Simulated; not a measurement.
# HfIn30O48: results and run times by method

The system is a supercell of composition HfIn30O48 with a charge of −2 per cell. A run at the HSE06 level (79 atoms, 1×1×1 k mesh) finished in 2.1 min, on 8 threads of an Intel Xeon Platinum 8375C (Ice Lake), building on an earlier run. Every run below took under five minutes.

Cell: 79 atoms, edges of 10.289 Å, angles of 90°, 13.79 Å³ per atom. Single points with forces, run with an electronic-structure code. Settings: a 1×1×1 k mesh; no spin polarisation. Hardware for each run: 8 threads of an Intel Xeon Platinum 8375C (Ice Lake).

| Method | Basis | Gap (eV) | Largest force (eV/Å) | Wall time | Notes |
| --- | --- | --- | --- | --- | --- |
| PBE | PAW (an earlier set), 420 eV | 0.72 | 0.031 | 4.1 s | started from an earlier run |
| r²SCAN | PAW (an earlier set), 500 eV | 1.14 | 0.390 | 17 s |  |
| HSE06 | PAW (an earlier set), 420 eV | 2.13 | 0.624 | 2.1 min | started from an earlier run; also populations and analysis of states |

No ratio to PBE is drawn for r²SCAN or HSE06, since the runs differ in settings. The gap is 1.41 eV wider with HSE06 than with PBE.

The HSE06 run was launched with `dft run input.yaml --threads 8 --pin off --max-ram 19783MiB --backend cpu --events-out ev --progress --plain --runs-dir out`.

Each time is the wall time of a single run on a shared host, where other jobs can slow it. The program was a development build of December 2026, and later builds may differ in speed. Gaps lie between the cell's highest filled and lowest empty level on the k mesh. The results hold for the settings shown, and need not be converged.
